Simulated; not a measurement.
# InAlH4 at 6 levels of theory: results, times and hardware

InAlH4 has 6 atoms, and is taken here as neutral and with spin multiplicity 1. A run at the CCSD(T)/def2-TZVPP level (148 basis functions) finished in 19 s, on 2 threads of an Arm Neoverse V1.

Neighbour distances: In–Al 2.96 Å, In–H 2.11 Å, Al–H 1.59 to 1.71 Å. Single points, run with an electronic-structure code. Settings: def2-TZVPP (148 functions); core potential. Hardware for each run: 2 threads of an Arm Neoverse V1.
- PBE-D4: 1.6 s; energy −434.83161 hartree
- r²SCAN-D4: 3.8 s; energy −435.01338 hartree
- B3LYP-D4: 2.6 s; energy −435.08352 hartree
- PBE0-D4: 2.2 s; energy −434.85508 hartree, HOMO–LUMO gap 4.86 eV
- ωB97M-V: 8.0 s; energy −434.88381 hartree
- CCSD(T) (9 frozen orbitals): 19 s; energy −433.88100 hartree, correlation energy −0.41877 hartree

At the same numerical settings on the same kind of machine, r²SCAN-D4 took about 2.4 times as long as PBE-D4, ωB97M-V about 5.2 times and CCSD(T) about 12 times.

The CCSD(T) run was launched with `dft run in.yaml --threads 2 --pin off --events-out ev --progress --plain --max-ram 4352MiB`.

Times are wall-clock times, each measured once on a host shared with other jobs, which makes it rough. The times of the program are those of a development build of December 2026. Unless noted, its times include a search for a lower state from other starts. Results belong to these settings; their convergence is not shown here.
